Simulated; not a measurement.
# Timings for LiPNH: r²SCAN, CCSD(T) and more

LiPNH (SMILES [Li][N]=P) has 4 atoms, and is taken here as neutral and with spin multiplicity 1. A run at the CCSD(T)/def2-TZVPP level (106 basis functions) took 5.1 s, on 1 thread of an Intel Xeon Platinum 8488C (Sapphire Rapids).

Neighbour distances: P–N 1.54 Å, Li–N 1.72 Å, P–H 1.48 Å. Single points, run with an electronic-structure code. Each run used 1 thread of an Intel Xeon Platinum 8488C (Sapphire Rapids).

| Method | Basis | Energy (hartree) | Correlation energy (hartree) | HOMO–LUMO gap (eV) | Dipole (D) | Wall time | Notes |
| --- | --- | --- | --- | --- | --- | --- | --- |
| PBE0 | def2-TZVPD (106 functions) | −404.02369 | – | 3.54 | 6.48 | 1.6 s | also forces |
| CCSD(T) | def2-TZVPP (106 functions) | −403.65922 | −0.43050 | – | – | 5.1 s | 6 frozen orbitals |

No cost ratio is given, since the runs differ in settings.

Another geometry was used too. Neighbour distances: P–N 1.52 Å, Li–N 1.70 Å, P–H 1.51 Å. Single point, run with an electronic-structure code. Settings: def2-SVP (46 functions); no search from other starts. r²SCAN-D4 took 0.70 s on 1 thread of an Intel Xeon Platinum 8488C (Sapphire Rapids). Result: energy −403.98017 hartree.

The CCSD(T)/def2-TZVPP run was launched with `dft run input.yaml --threads 1 --pin off --max-ram 2610MiB --events-out events.jsonl --progress --plain --runs-dir runs`.

Each time is the wall time of a single run on a host shared with other jobs, which makes it rough. The times of the program are those of a development build of December 2026. Unless noted, its times include a search for a lower state from other starts. Results belong to these settings; their convergence is not shown here.
